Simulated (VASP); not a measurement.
# What PBE and r²SCAN cost for PdCl2

The system is a crystal of composition PdCl2. A run at the r²SCAN+U level (6 atoms, 4×4×6 k mesh) took 10 min in VASP, with 1 MPI rank on an Intel Xeon Platinum 8488C (Sapphire Rapids).

Cell: 6 atoms, space group P4_2/mnm, edges of 5.972, 5.972 and 3.926 Å, angles of 90°, 23.33 Å³ per atom. Single point with forces, stress and populations, computed with VASP 6.6.1. Settings: plane waves to 550 eV with PAW (Cl, Pd); a 4×4×6 k mesh; spin-polarised. r²SCAN+U (U = 2.22 eV on Pd) took 10 min with 1 MPI rank on an Intel Xeon Platinum 8488C (Sapphire Rapids). Result: gap 1.03 eV, pressure −3.6 GPa, largest force 0.015 eV/Å.

The time of r²SCAN+U includes a first step with PBE, which took 3.4 min.

Another cell: 6 atoms, space group P4_2/mnm, edges of 6.124, 6.124 and 4.026 Å, angles of 90°, 25.16 Å³ per atom. Single point with forces, stress and populations, run with VASP 6.6.1. Settings: plane waves to 500 eV with PAW (Cl, Pd); a 4×4×6 k mesh; spin-polarised. PBE+U (U = 2.69 eV on Pd) took 4.1 min with 1 MPI rank on an Intel Xeon Platinum 8259CL (Cascade Lake). Result: gap 0.47 eV, pressure −5.4 GPa, largest force 0.130 eV/Å.

Each step of the r²SCAN+U run was launched with `mpirun -np 1 vasp_std > vasp.out`.

Times are wall-clock times, each measured once on a host shared with other jobs, which makes it rough. Gaps are read on the k mesh, which can miss the band edges. Results belong to these settings; their convergence is not shown here.
